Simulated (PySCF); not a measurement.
# Timings for C3H11FSi2: BP86, HSE06 and more

C3H11FSi2 (SMILES CC([SiH3])([SiH3])CF) has 17 atoms, and is taken here as neutral and with spin multiplicity 1. An NMR calculation at the HSE06/pcSseg-1 level (171 basis functions) finished in 64 s in PySCF, on 1 thread of an AMD EPYC 7R43 (Zen 3). Every run below took under five minutes.

Neighbour distances include: Si–C 1.92 Å, C–F 1.38 Å, C–C 1.52 to 1.53 Å, Si–H 1.46 to 1.47 Å. NMR calculations, computed with PySCF 2.14.0 (with in-house routines). Settings: density fitting. Each one ran with 1 thread of an AMD EPYC 7R43 (Zen 3).
- BP86 (6-311G**, 190 functions; also field gradients): 66 s; mean C shielding 141.2 ppm, mean H shielding 28.59 ppm, HOMO–LUMO gap 6.44 eV
- HSE06 (pcSseg-1, 171 functions): 64 s; mean C shielding 143.9 ppm, mean H shielding 28.44 ppm, HOMO–LUMO gap 7.74 eV
- PBE0 (pcSseg-1, 171 functions; also field gradients): 47 s; mean C shielding 144.9 ppm, mean H shielding 28.44 ppm, HOMO–LUMO gap 8.52 eV

No ratio to BP86/6-311G** is drawn for HSE06/pcSseg-1 or PBE0/pcSseg-1, since the runs differ in settings.

Each time is the wall time of a single run on a host shared with other jobs, which makes it rough. The results hold for the settings shown, and need not be converged.
